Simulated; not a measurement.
# How long does r²SCAN take for C2H6Sn2?

C2H6Sn2 (SMILES C[CH]1[Sn][SnH2]1) has 10 atoms, and is taken here as neutral and with spin multiplicity 1. A run at the r²SCAN-D4/def2-SVP level (110 basis functions) needed 2.5 s, on 2 threads of an Intel Xeon at 2.7 GHz. Every run below took under ten seconds.

Neighbour distances include: Sn–Sn 2.99 Å, Sn–C 2.23 to 2.28 Å, C–C 1.52 Å, Sn–H 2.06 to 2.07 Å. Single points, run with an electronic-structure code. Each run used 2 threads of an Intel Xeon at 2.7 GHz.
- r²SCAN-D4 (def2-SVP, 110 functions; no search from other starts; core potential): 2.5 s; energy −508.43228 hartree
- HF (STO-3G, 70 functions): 1.9 s; energy −12004.78484 hartree

No ratio is drawn from the two times, since the runs differ in settings.

The r²SCAN-D4/def2-SVP run was launched with `dft run input.yaml --threads 2 --pin off --max-ram 4350MiB --events-out events.jsonl --progress --plain --runs-dir runs`.

Times are wall-clock times, each measured once on a shared host, where other jobs can slow it. The program was a development build of December 2026, and later builds may differ in speed. Unless noted, its times include a search for a lower state from other starts. The results hold for the settings shown, and need not be converged.
